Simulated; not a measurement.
# The cost of calculations on C7H14

C7H14 has 21 atoms, and is taken here with a charge of +1 and with spin multiplicity 2. A run at the MP2/def2-QZVPP level (819 basis functions) finished in 37 s, on one NVIDIA H100 GPU and 2 threads of an AMD EPYC 7R13 (Zen 3). Every run below took under a minute.

Neighbour distances: C–C 1.52 to 1.55 Å, C–H 1.09 to 1.10 Å. Single points, run with an electronic-structure code. Settings: unrestricted. Each run used one NVIDIA H100 GPU and 2 threads of an AMD EPYC 7R13 (Zen 3).

| Method | Basis | Energy (hartree) | Correlation energy (hartree) | Wall time | Notes |
| --- | --- | --- | --- | --- | --- |
| PBE-D4 | def2-TZVPP (413 functions) | −274.54265 | – | 16 s |  |
| r²SCAN-D4 | def2-TZVPP (413 functions) | −274.74649 | – | 20 s |  |
| B3LYP-D4 | def2-TZVPP (413 functions) | −274.94158 | – | 11 s |  |
| PBE0-D4 | def2-TZVPP (413 functions) | −274.57955 | – | 12 s |  |
| ωB97M-V | def2-TZVPP (413 functions) | −274.73970 | – | 16 s |  |
| B2PLYP | def2-TZVPP (413 functions) | −274.62759 | – | 23 s | 7 frozen orbitals |
| MP2 | def2-TZVPP (413 functions) | −274.14837 | −1.18636 | 18 s | 7 frozen orbitals |
| MP2 | def2-QZVPP (819 functions) | −274.23361 | −1.25876 | 37 s | 7 frozen orbitals |

No ratio to PBE-D4/def2-TZVPP is drawn for the higher levels, because of different settings or searches for a lower state.

The MP2/def2-QZVPP run was launched with `dft run in.yaml --threads 2 --pin off --events-out ev --progress --plain --max-ram 20480MiB --backend cuda --devices 0, --max-vram 18GiB`.

Each time is the wall time of a single run on a host shared with other jobs, which makes it rough. Other jobs may have used the GPU too. The program was a development build of December 2026, and later builds may differ in speed. Unless noted, its times include a search for a lower state from other starts. The results hold for the settings shown, and need not be converged.
